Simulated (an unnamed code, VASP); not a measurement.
VIr at 2 levels of theory: results, times and hardware

The system is a crystal of composition VIr. A relaxation of cell and atoms at the r²SCAN level (2 atoms, 6×6×6 k mesh) took 5.4 min in VASP, with 1 MPI rank on an AMD EPYC 7R13 (Zen 3).

Starting cell: 2 atoms, space group Pm-3m, edges of 2.992 Å, angles of 90°, 13.39 Å³ per atom. Relaxation of cell and atoms, computed with VASP 6.6.1. Further output: populations. Settings: plane waves to 550 eV with PAW (Ir, V_sv); a 6×6×6 k mesh; spin-polarised. r²SCAN took 5.4 min with 1 MPI rank on an AMD EPYC 7R13 (Zen 3). Result: relaxed volume 13.93 Å³/atom, no gap.

The time of r²SCAN includes a first relaxation with PBE, which took 78 s. A busy host probably lengthened the run of r²SCAN.

Starting cell: 2 atoms, space group Pm-3m, edges of 3.054 Å, angles of 90°, 14.24 Å³ per atom. Relaxation of cell and atoms, run with the unnamed code. Further output: populations. Settings: plane waves to 420 eV with PAW; an 18×18×18 k mesh; spin-polarised; PBE. Result: relaxed volume 14.25 Å³/atom, no gap, net moment 1.70 μB.

Each step of the r²SCAN run was launched with:
    mpirun -np 1 vasp_std > vasp.out

Each time is the wall time of a single run on a shared host, where other jobs can slow it. The unnamed code was a development build of December 2026. The results hold for the settings shown, and need not be converged.
